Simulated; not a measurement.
# The cost of calculations on GaAlSiH5

GaAlSiH5 (SMILES [AlH2-]1[SiH2][GaH]1) has 8 atoms, and is taken here with a charge of −1 and with spin multiplicity 1. A run at the CCSD(T)/def2-SVPD level (126 basis functions) took 8.4 s, on 2 threads of an Intel Xeon Platinum 8375C (Ice Lake). Every run below took under ten seconds.

Neighbour distances include: Ga–Si 2.43 Å, Ga–Al 2.55 Å, Al–Si 2.70 Å, Ga–H 1.64 Å. Single points, run with an electronic-structure code. Hardware for each run: 2 threads of an Intel Xeon Platinum 8375C (Ice Lake).

| Method | Basis | Energy (hartree) | Correlation energy (hartree) | HOMO–LUMO gap (eV) | Wall time | Notes |
| --- | --- | --- | --- | --- | --- | --- |
| PBE0 | def2-TZVPD (185 functions) | −2459.31155 | – | 3.33 | 4.8 s | also forces |
| MP2 | def2-TZVPPD (235 functions) | −2457.46389 | −0.46942 | – | 6.0 s | 19 frozen orbitals |
| CCSD(T) | def2-SVPD (126 functions) | −2457.04186 | −0.47892 | – | 8.4 s | 19 frozen orbitals |

No ratio to PBE0/def2-TZVPD is drawn for MP2/def2-TZVPPD or CCSD(T)/def2-SVPD, since the runs differ in settings.

The CCSD(T)/def2-SVPD run was launched with `dft run input.yaml --threads 2 --pin off --max-ram 4350MiB --events-out events.jsonl --progress --plain --runs-dir runs`.

Each time is the wall time of a single run on a host shared with other jobs, which makes it rough. The times of the program are those of a development build of December 2026. Unless noted, its times include a search for a lower state from other starts. Results belong to these settings; their convergence is not shown here.
